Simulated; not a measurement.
# How long does r²SCAN take for C5H7FSi?

C5H7FSi (SMILES FC1=CC([SiH3])=CC1) has 14 atoms, and is taken here as neutral and with spin multiplicity 1. A run at the r²SCAN-D4/def2-SVP level (137 basis functions) finished in 6.6 s, on 2 threads of an AMD EPYC (Zen 3). Every run below took under ten seconds.

Neighbour distances include: Si–C 1.88 Å, C–F 1.34 Å, C–C 1.34 to 1.49 Å, Si–H 1.46 to 1.47 Å. Single points, run with an electronic-structure code. Each one ran with 2 threads of an AMD EPYC (Zen 3).
- r²SCAN-D4 (def2-SVP, 137 functions; no search from other starts): 6.6 s; energy −583.53460 hartree, HOMO–LUMO gap 3.94 eV
- HF (STO-3G, 46 functions): 1.2 s; energy −574.70113 hartree

No ratio is drawn from the two times, since the runs differ in settings.

The r²SCAN-D4/def2-SVP run was launched with `dft run input.yaml --threads 2 --pin off --max-ram 5220MiB --events-out events.jsonl --progress --plain --runs-dir runs`.

Each time is the wall time of a single run on a host shared with other jobs, which makes it rough. The times of the program are those of a development build of December 2026. Unless noted, its times include a search for a lower state from other starts. Results belong to these settings; their convergence is not shown here.
